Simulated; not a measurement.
# The cost of calculations on C2HGeNa

C2HGeNa (SMILES [Na-]1[C]2=[GeH][C+]12) has 5 atoms, and is taken here as neutral and with spin multiplicity 1. A run at the r²SCAN-D4/def2-SVP level (80 basis functions) took 4.8 s, on 1 thread of an Intel Xeon at 2.5 GHz (Skylake/Cascade Lake). Every run below took under ten seconds.

Neighbour distances: Ge–C 2.00 to 2.29 Å, Na–C 2.18 to 2.28 Å, C–C 1.28 Å, Ge–H 1.68 Å. Single points, computed with an electronic-structure code. Each one ran with 1 thread of an Intel Xeon at 2.5 GHz (Skylake/Cascade Lake).

| Method | Basis | Energy (hartree) | Wall time | Notes |
| --- | --- | --- | --- | --- |
| r²SCAN-D4 | def2-SVP (80 functions) | −2315.51880 | 4.8 s | no search from other starts |
| HF | STO-3G (38 functions) | −2286.78617 | 1.1 s |  |

No cost ratio is given, since the runs differ in settings.

The r²SCAN-D4/def2-SVP run was launched with `dft run input.yaml --threads 1 --pin off --max-ram 2610MiB --events-out events.jsonl --progress --plain --runs-dir runs`.

Each time is the wall time of a single run on a shared host, where other jobs can slow it. The times of the program are those of a development build of December 2026. Unless noted, its times include a search for a lower state from other starts. The results hold for the settings shown, and need not be converged.
